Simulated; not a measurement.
# What PBE and MP2 cost for Be4Se3

Be4Se3 has 7 atoms, and is taken here with a charge of +1 and with spin multiplicity 2. A run at the MP2/def2-TZVP level (220 basis functions) finished in 13 s, on 4 threads of an Arm Neoverse V1, building on an earlier run. Every run below took under a minute.

Neighbour distances: Be–Se 2.02 to 2.17 Å. Single points, run with an electronic-structure code. Settings: def2-TZVP (220 functions); unrestricted; no search from other starts; started from an earlier run. Each run used 4 threads of an Arm Neoverse V1.

| Method | Energy (hartree) | Correlation energy (hartree) | Wall time | Notes |
| --- | --- | --- | --- | --- |
| PBE-D4 | −7262.42239 | – | 7.5 s | also forces |
| r²SCAN-D4 | −7263.55389 | – | 20 s |  |
| HF | −7258.06643 | – | 11 s |  |
| BHLYP-D4 | −7263.56762 | – | 17 s |  |
| PBE0-D4 | −7262.67326 | – | 16 s |  |
| r²SCAN0-D4 | −7263.53135 | – | 25 s |  |
| MP2 | −7259.11078 | −1.04435 | 13 s | 27 frozen orbitals |

No ratio to PBE-D4 is drawn for the higher levels, since the runs differ in settings.

The MP2 run was launched with `dft run in.yaml --threads 4 --pin off --events-out ev --progress --plain --max-ram 4787MiB`.

Each time is the wall time of a single run on a shared host, where other jobs can slow it. The program was a development build of December 2026, and later builds may differ in speed. Results belong to these settings; their convergence is not shown here.
